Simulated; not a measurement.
What PBE and B3LYP cost for C15H15Br3CrN3

C15H15Br3CrN3 has 37 atoms, and is taken here with a charge of −1 and with spin multiplicity 5, which need not be its ground state. A run at the B3LYP-D4/def2-TZVP level (837 basis functions) needed 38 s, on one NVIDIA H100 GPU and 2 threads of an AMD EPYC 7R13 (Zen 3), building on an earlier run.

Neighbour distances include: Cr–Br 2.44 to 2.45 Å, Cr–N 2.14 to 2.19 Å, C–N 1.35 Å, C–C 1.40 Å. Single points, computed with an electronic-structure code. Settings: def2-TZVP (837 functions); unrestricted; no search from other starts; density fitting; started from an earlier run. Each run used one NVIDIA H100 GPU and 2 threads of an AMD EPYC 7R13 (Zen 3).

Method      Energy (hartree)  Wall time
PBE-D4      −9510.09294       32 s
r²SCAN-D4   −9511.89996       32 s
B3LYP-D4    −9512.55076       38 s
BHLYP-D4    −9511.87276       42 s
r²SCANh-D4  −9511.83747       32 s

No ratio to PBE-D4 is drawn for the higher levels, because of a start from an earlier run. The highest filled level lies above zero in at least one run, where the extra charge is then held only by the finite basis.

The B3LYP-D4 run was launched with:
    dft run in.yaml --threads 2 --pin off --events-out ev --progress --plain --max-ram 32768MiB --backend cuda --devices 0, --max-vram 18GiB

Times are wall-clock times, each measured once on a host shared with other jobs, which makes it rough. Other jobs may have used the GPU too. The program was a development build of December 2026, and later builds may differ in speed. The results hold for the settings shown, and need not be converged.
